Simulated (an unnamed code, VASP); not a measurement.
# The cost of calculations on InGa3As4

The system is a crystal of composition InGa3As4. A run at the HSE06 level (8 atoms, 4×4×4 k mesh) needed 1.8 min in the unnamed code, on 4 threads of an Intel Xeon 6975P-C (Granite Rapids).

Cell: 8 atoms, space group P-43m, edges of 5.779 Å, angles of 90°, 24.13 Å³ per atom. Single points with forces, stress and bands on a path, run with the unnamed code. Settings: a 4×4×4 k mesh; no spin polarisation. Each run used 4 threads of an Intel Xeon 6975P-C (Granite Rapids).

| Method | Basis | Gap (eV) | Pressure (GPa) | Largest force (eV/Å) | Wall time |
| --- | --- | --- | --- | --- | --- |
| PBE | PAW, 420 eV | 0.11 | 2.5 | 0.004 | 5.8 s |
| r²SCAN | PAW, 500 eV | 0.56 | 0.0 | 0.000 | 4.9 s |
| HSE06 | PAW, 420 eV | 0.92 | 0.4 | 0.042 | 1.8 min |

No ratio to PBE is drawn for r²SCAN or HSE06, since the runs differ in settings. From PBE to HSE06 the gap goes from 0.11 to 0.92 eV.

Starting cell: 8 atoms, space group P-43m, edges of 5.860 Å, angles of 90°, 25.16 Å³ per atom. Relaxation of cell and atoms, computed with VASP 6.6.1. Settings: plane waves to 550 eV with PAW (As, Ga_d, In_d); a 4×4×4 k mesh; no spin polarisation; r²SCAN. Result: relaxed volume 24.15 Å³/atom, gap 0.54 eV.

The HSE06 run was launched with `dft run input.yaml --threads 4 --pin off --max-ram 6451MiB --backend cpu --events-out ev --progress --plain --runs-dir out`.

Each time is the wall time of a single run on a shared host, where other jobs can slow it. The times of the unnamed code are those of a development build of December 2026. Gaps are read on the k mesh, which can miss the band edges. The results hold for the settings shown, and need not be converged.
